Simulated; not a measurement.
# What HF and r²SCAN cost for C4H9Ag

C4H9Ag has 14 atoms, and is taken here as neutral and with spin multiplicity 1. A run at the r²SCAN-D4/def2-SVP level (132 basis functions) took 4.8 s, on 2 threads of an Intel Xeon at 2.5 GHz (Skylake/Cascade Lake). Every run below took under ten seconds.

Neighbour distances: Ag–C 2.13 Å, C–C 1.33 to 1.52 Å, C–H 1.08 to 1.09 Å. No bond of normal length joins CH4 and C3H5Ag, which come within 2.82 Å. Single points, run with an electronic-structure code. Each one ran with 2 threads of an Intel Xeon at 2.5 GHz (Skylake/Cascade Lake).
- r²SCAN-D4 (def2-SVP, 132 functions; no search from other starts; core potential): 4.8 s; energy −304.56963 hartree
- HF (STO-3G, 56 functions): 2.2 s; energy −5301.30112 hartree

No ratio is drawn from the two times, since the runs differ in settings.

The r²SCAN-D4/def2-SVP run was launched with `dft run input.yaml --threads 2 --pin off --max-ram 4350MiB --events-out events.jsonl --progress --plain --runs-dir runs`.

Each time is the wall time of a single run on a host shared with other jobs, which makes it rough. The times of the program are those of a development build of December 2026. Unless noted, its times include a search for a lower state from other starts. The results hold for the settings shown, and need not be converged.
